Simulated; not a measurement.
What PBE and CCSD(T) cost for CH3NOSn

CH3NOSn has 7 atoms, and is taken here with a charge of +1 and with spin multiplicity 2. A run at the CCSD(T)/def2-TZVPP level (185 basis functions) needed 3.8 min, on 4 threads of an Arm Neoverse V2. Every run below took under five minutes.

Neighbour distances: Sn–N 2.02 Å, C–O 1.17 Å, C–N 1.20 Å, Sn–H 1.70 Å. Single points, run with an electronic-structure code. Settings: unrestricted; core potential. Each run used 4 threads of an Arm Neoverse V2.

Method     Basis                       Energy (hartree)  Correlation energy (hartree)  Wall time  Notes
PBE-D4     def2-TZVPP (185 functions)  −383.69914        –                             4.4 s
r²SCAN-D4  def2-TZVPP (185 functions)  −383.87801        –                             14 s
B3LYP-D4   def2-TZVPP (185 functions)  −383.96040        –                             9.0 s
PBE0-D4    def2-TZVPP (185 functions)  −383.69444        –                             8.0 s
ωB97M-V    def2-TZVPP (185 functions)  −383.76708        –                             25 s
B2PLYP     def2-TZVPP (185 functions)  −383.54136        –                             14 s       7 frozen orbitals
MP2        def2-QZVPP (343 functions)  −383.10088        −1.07765                      55 s       7 frozen orbitals
CCSD(T)    def2-TZVPP (185 functions)  −382.91118        −0.89707                      3.8 min    7 frozen orbitals

No ratio to PBE-D4/def2-TZVPP is drawn for the higher levels, because of different settings or searches for a lower state. ⟨S²⟩ of the unrestricted determinant reaches 0.91, against 0.75 for a pure spin state.

The CCSD(T)/def2-TZVPP run was launched with:
    dft run in.yaml --threads 4 --pin off --events-out ev --progress --plain --max-ram 10444MiB

Times are wall-clock times, each measured once on a host shared with other jobs, which makes it rough. The times of the program are those of a development build of December 2026. Unless noted, its times include a search for a lower state from other starts. Results belong to these settings; their convergence is not shown here.
